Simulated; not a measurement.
# C3H6BN: results and run times by method

C3H6BN has 11 atoms, and is taken here with a charge of +1 and with spin multiplicity 2. A run at the ωB97X-V/6-31G* level (82 basis functions) took 9.0 s, on 2 threads of an Arm Neoverse V2.

Neighbour distances include: C–N 1.21 to 1.45 Å, C–C 1.31 Å, B–C 1.55 Å, C–H 1.08 to 1.10 Å. Single point with forces, run with an electronic-structure code. Settings: def2-mTZVP (113 functions); unrestricted. PBE-D3(BJ)-ATM took 3.2 s on 2 threads of an Arm Neoverse V2. Result: energy −196.92269 hartree.

Another geometry was used too. Neighbour distances include: C–N 1.25 to 1.44 Å, C–C 1.27 Å, B–C 1.35 Å, C–H 1.07 to 1.27 Å. The geometry need not be a minimum. Single point, run with an electronic-structure code. Settings: 6-31G* (82 functions); unrestricted. ωB97X-V took 9.0 s on 2 threads of an Arm Neoverse V2. Result: energy −196.97677 hartree.

The ωB97X-V/6-31G* run was launched with `dft run in.yaml --threads 2 --pin off --events-out ev --progress --plain --max-ram 4352MiB`.

Each time is the wall time of a single run on a host shared with other jobs, which makes it rough. The program was a development build of December 2026, and later builds may differ in speed. Unless noted, its times include a search for a lower state from other starts. Results belong to these settings; their convergence is not shown here.
